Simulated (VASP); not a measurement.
# SrCu3Ge: results and run times by method

The system is a crystal of composition SrCu3Ge. A run at the r²SCAN level (5 atoms, 8×8×8 k mesh) finished in 18 min in VASP, with 1 MPI rank on an Intel Xeon.

Cell: 5 atoms, space group Amm2, edges of 4.369, 4.706 and 4.706 Å, angles of 87°, 90° and 90°, 19.33 Å³ per atom. Single points with forces and stress, run with VASP 6.6.1. Settings: an 8×8×8 k mesh; no spin polarisation.
- PBE (plane waves to 600 eV with PAW (Cu, Ge_d, Sr_sv)): 10 min with 1 MPI rank on an AMD EPYC (Zen 3); no gap, pressure 0.3 GPa, largest force 0.008 eV/Å
- r²SCAN (plane waves to 660 eV with PAW (Cu, Ge_d, Sr_sv)): 18 min with 1 MPI rank on an Intel Xeon; no gap, pressure −2.3 GPa, largest force 0.146 eV/Å

No cost ratio is given, since the runs differ in hardware and settings. The time of r²SCAN includes a first step with PBE, which took 6.0 min.

Each step of the r²SCAN run was launched with `mpirun -np 1 vasp_std > vasp.out`.

Times are wall-clock times, each measured once on a shared host, where other jobs can slow it. The results hold for the settings shown, and need not be converged.
